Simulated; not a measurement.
# CH2BBrZn: results and run times by method

CH2BBrZn has 6 atoms, and is taken here as neutral and with spin multiplicity 1. A run at the r²SCAN-D4/def2-SVP level (101 basis functions) needed 1.8 s, on 1 thread of an Intel Xeon 6975P-C (Granite Rapids). Every run below took under ten seconds.

Neighbour distances include: Zn–Br 2.94 Å, C–Br 1.95 Å, Zn–B 2.02 Å, B–C 1.41 Å. Single points, run with an electronic-structure code. Hardware for each run: 1 thread of an Intel Xeon 6975P-C (Granite Rapids).
- r²SCAN-D4 (def2-SVP, 101 functions; no search from other starts): 1.8 s; energy −4416.95382 hartree
- HF (STO-3G, 48 functions): 1.8 s; energy −4364.82295 hartree

No ratio is drawn from the two times, since the runs differ in settings.

The r²SCAN-D4/def2-SVP run was launched with `dft run input.yaml --threads 1 --pin off --max-ram 2610MiB --events-out events.jsonl --progress --plain --runs-dir runs`.

Each time is the wall time of a single run on a shared host, where other jobs can slow it. The program was a development build of December 2026, and later builds may differ in speed. Unless noted, its times include a search for a lower state from other starts. Results belong to these settings; their convergence is not shown here.
